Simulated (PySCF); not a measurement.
# The cost of calculations on C7H8N2

C7H8N2 (SMILES C=CC=Cc1ncc[nH]1) has 17 atoms, and is taken here as neutral and with spin multiplicity 1. An NMR calculation at the B3LYP/pcSseg-1 level (193 basis functions) took 25 s in PySCF, on 1 thread of an Intel Xeon Platinum 8581C (Emerald Rapids). Every run below took under a minute.

Neighbour distances: C–N 1.32 to 1.37 Å, C–C 1.33 to 1.44 Å, N–H 1.01 Å, C–H 1.07 to 1.08 Å. NMR calculation, computed with PySCF 2.14.0 (with in-house routines). Settings: pcSseg-1 (193 functions); density fitting; continuum solvent, tetrahydrofuran. B3LYP took 25 s on 1 thread of an Intel Xeon Platinum 8581C (Emerald Rapids). Result: mean C shielding 47.1 ppm, mean H shielding 24.71 ppm, HOMO–LUMO gap 4.24 eV.

Another geometry was used too. Neighbour distances: C–N 1.32 to 1.37 Å, C–C 1.33 to 1.44 Å, N–H 1.01 Å, C–H 1.08 to 1.09 Å. NMR calculation, computed with PySCF 2.14.0 (with in-house routines). Settings: pcSseg-1 (193 functions); density fitting; continuum solvent, dichloromethane. CAM-B3LYP took 31 s on 1 thread of an Intel Xeon Platinum 8581C (Emerald Rapids). Result: mean C shielding 46.6 ppm, mean H shielding 24.48 ppm, HOMO–LUMO gap 6.77 eV.

Times are wall-clock times, each measured once on a shared host, where other jobs can slow it. The results hold for the settings shown, and need not be converged.
